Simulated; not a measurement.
# How long does MP2 take for Si2HOF?

Si2HOF (SMILES F[Si]=[O+][SiH]) has 5 atoms, and is taken here with a charge of +1 and with spin multiplicity 2. A run at the MP2/def2-TZVPP level (160 basis functions) finished in 9.6 s, on 1 thread of an Intel Xeon 6975P-C (Granite Rapids).

Neighbour distances: Si–F 1.60 Å, Si–O 1.58 to 1.79 Å, Si–H 1.52 Å. Single points, computed with an electronic-structure code. Settings: unrestricted. Each run used 1 thread of an Intel Xeon 6975P-C (Granite Rapids).

| Method | Basis | Energy (hartree) | Correlation energy (hartree) | Wall time | Notes |
| --- | --- | --- | --- | --- | --- |
| PBE0 | def2-TZVPD (175 functions) | −754.08461 | – | 7.8 s | also forces |
| MP2 | def2-TZVPP (160 functions) | −753.29306 | −0.64502 | 9.6 s | 12 frozen orbitals |
| CCSD(T) | def2-SVP (69 functions) | −752.74754 | −0.54030 | 5.4 s | 12 frozen orbitals |

No ratio to PBE0/def2-TZVPD is drawn for MP2/def2-TZVPP or CCSD(T)/def2-SVP, since the runs differ in settings.

Another geometry was used too. Neighbour distances: Si–F 1.60 Å, Si–O 1.56 to 1.74 Å, Si–H 1.46 Å. Single point, run with an electronic-structure code. Settings: def2-SVP (69 functions); unrestricted; no search from other starts. r²SCAN-D4 took 1.6 s on 1 thread of an Intel Xeon 6975P-C (Granite Rapids). Result: energy −753.93781 hartree.

The MP2/def2-TZVPP run was launched with `dft run input.yaml --threads 1 --pin off --max-ram 2610MiB --events-out events.jsonl --progress --plain --runs-dir runs`.

Times are wall-clock times, each measured once on a host shared with other jobs, which makes it rough. The times of the program are those of a development build of December 2026. Unless noted, its times include a search for a lower state from other starts. Results belong to these settings; their convergence is not shown here.
